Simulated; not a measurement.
# Timings for Mg2Se2: PBE, CCSD(T) and more

Mg2Se2 has 4 atoms, and is taken here with a charge of +1 and with spin multiplicity 2. A run at the CCSD(T)/def2-SVP level (100 basis functions) took 29 s, on 4 threads of an Arm Neoverse V1, building on an earlier run. Every run below took under a minute.

Neighbour distances: Mg–Se 2.36 to 2.46 Å. Single points, computed with an electronic-structure code. Settings: unrestricted; no search from other starts; started from an earlier run. Each one ran with 4 threads of an Arm Neoverse V1.
- PBE-D4 (def2-TZVP, 160 functions; also forces): 8.0 s; energy −5202.13401 hartree
- r²SCAN-D4 (def2-TZVP, 160 functions): 21 s; energy −5203.02426 hartree
- HSE06-D4 (def2-TZVP, 160 functions): 12 s; energy −5202.31818 hartree
- PBE0-D4 (def2-TZVP, 160 functions): 15 s; energy −5202.32208 hartree
- ωB97X-V (def2-TZVP, 160 functions): 39 s; energy −5202.57579 hartree
- CCSD(T) (def2-SVP, 100 functions; 20 frozen orbitals): 29 s; energy −5198.56777 hartree, correlation energy −0.51377 hartree

No ratio to PBE-D4/def2-TZVP is drawn for the higher levels, since the runs differ in settings. ⟨S²⟩ of the unrestricted determinant reaches 0.91, against 0.75 for a pure spin state.

The CCSD(T)/def2-SVP run was launched with `dft run in.yaml --threads 4 --pin off --events-out ev --progress --plain --max-ram 3916MiB`.

Each time is the wall time of a single run on a shared host, where other jobs can slow it. The times of the program are those of a development build of December 2026. Results belong to these settings; their convergence is not shown here.
